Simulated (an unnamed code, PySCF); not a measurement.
C4H5Cl3O: results and run times by method

C4H5Cl3O (SMILES CC(=O)CC(Cl)(Cl)Cl) has 13 atoms, and is taken here as neutral and with spin multiplicity 1. A run at the CCSD(T)/def2-SVP level (149 basis functions) finished in 35 s in the unnamed code, on 4 threads of an Arm Neoverse V1.

Neighbour distances: C–Cl 1.77 to 1.79 Å, C–O 1.20 Å, C–C 1.50 to 1.53 Å, C–H 1.09 Å. TDDFT calculations with polarisability, computed with PySCF 2.14.0 (with in-house routines). Settings: def2-SVPD (224 functions); density fitting. Hardware for each run: 1 thread of an Arm Neoverse V2.

Method  Lowest singlet excitation (eV)  HOMO–LUMO gap (eV)  Notes
OLYP    4.28                            4.10                1 singlet
PBE0    4.48                            6.76                6 singlets and 2 triplets; also fields on a grid

Another geometry was used too. Neighbour distances: C–Cl 1.79 to 1.81 Å, C–O 1.20 Å, C–C 1.52 to 1.53 Å, C–H 1.10 Å. Single points, run with the unnamed code. Each one ran with 4 threads of an Arm Neoverse V1.

Method   Basis                       Energy (hartree)  Correlation energy (hartree)  Wall time  Notes
MP2      def2-TZVPP (351 functions)  −1609.31325       −1.46724                      12 s       20 frozen orbitals
CCSD(T)  def2-SVP (149 functions)    −1608.34810       −1.24208                      35 s       20 frozen orbitals

No cost ratio is given, since the runs differ in settings.

Neighbour distances: C–Cl 1.77 to 1.79 Å, C–O 1.20 Å, C–C 1.50 to 1.53 Å, C–H 1.09 Å. Single point, run with the unnamed code. Settings: def2-SVP (149 functions); no search from other starts. r²SCAN-D4 took 2.4 s on 4 threads of an Arm Neoverse V1. Result: energy −1610.42882 hartree.

The CCSD(T)/def2-SVP run was launched with:
    dft run input.yaml --threads 4 --pin off --max-ram 7830MiB --events-out events.jsonl --progress --plain --runs-dir runs

Each time is the wall time of a single run on a shared host, where other jobs can slow it. The unnamed code was a development build of December 2026, and later builds may differ in speed. Unless noted, its times include a search for a lower state from other starts. Results belong to these settings; their convergence is not shown here.
